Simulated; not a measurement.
Timings for CuO2: PBE, r²SCAN and more

The system is a crystal of composition CuO2. A run at the r²SCAN level (3 atoms, 18×8×6 k mesh) took 28 s, on 1 thread of an Intel Xeon 6975P-C (Granite Rapids).

Cell: 3 atoms, space group Pmmm, edges of 2.421, 6.446 and 7.067 Å, angles of 90°, 36.77 Å³ per atom. Single points with forces and stress, computed with an electronic-structure code. Settings: an 18×8×6 k mesh; no spin polarisation.

Method  Basis        Gap (eV)  Pressure (GPa)  Largest force (eV/Å)  Wall time  Hardware                                                Notes
PBE     PAW, 420 eV  none      −1.2            0.565                 13 s       1 thread, Intel Xeon 6975P-C (Granite Rapids)
PBEsol  PAW, 420 eV  none      −2.3            1.115                 52 s       1 thread, Intel Xeon at 2.5 GHz (Skylake/Cascade Lake)  also fields on a grid
r²SCAN  PAW, 500 eV  none      −2.3            1.132                 28 s       1 thread, Intel Xeon 6975P-C (Granite Rapids)

No ratio to PBE is drawn for r²SCAN, since the runs differ in settings. The forces show that the atoms are well away from equilibrium.

The r²SCAN run was launched with:
    dft run input.yaml --threads 1 --pin off --max-ram 2560MiB --backend cpu --events-out ev --progress --plain --runs-dir out

Each time is the wall time of a single run on a shared host, where other jobs can slow it. The times of the program are those of a development build of December 2026. Results belong to these settings; their convergence is not shown here.
